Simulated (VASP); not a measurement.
# BaRhH at 2 levels of theory: results, times and hardware

The system is a crystal of composition BaRhH. A relaxation of cell and atoms at the r²SCAN level (3 atoms, 7×7×7 k mesh) finished in 7.5 min in VASP, with 1 MPI rank on an Intel Xeon 6975P-C (Granite Rapids). Every run below took under ten minutes.

Starting cell: 3 atoms, space group P4/mmm, edges of 3.766, 3.766 and 3.844 Å, angles of 90°, 18.18 Å³ per atom. Relaxations of cell and atoms, computed with VASP 6.6.1. Settings: plane waves to 600 eV with PAW (Ba_sv, H, Rh_pv); a 7×7×7 k mesh; no spin polarisation. Each one ran with 1 MPI rank on an Intel Xeon 6975P-C (Granite Rapids).

| Method | Relaxed volume (Å³/atom) | Gap (eV) | Wall time |
| --- | --- | --- | --- |
| rSCAN | 19.40 | 0.53 | 6.4 min |
| r²SCAN | 19.40 | 0.54 | 7.5 min |

No ratio is drawn from the two times, since the runs differ in settings.

The r²SCAN run was launched with `mpirun -np 1 vasp_std > vasp.out`.

Each time is the wall time of a single run on a host shared with other jobs, which makes it rough. Gaps are read on the k mesh, which can miss the band edges. Results belong to these settings; their convergence is not shown here.
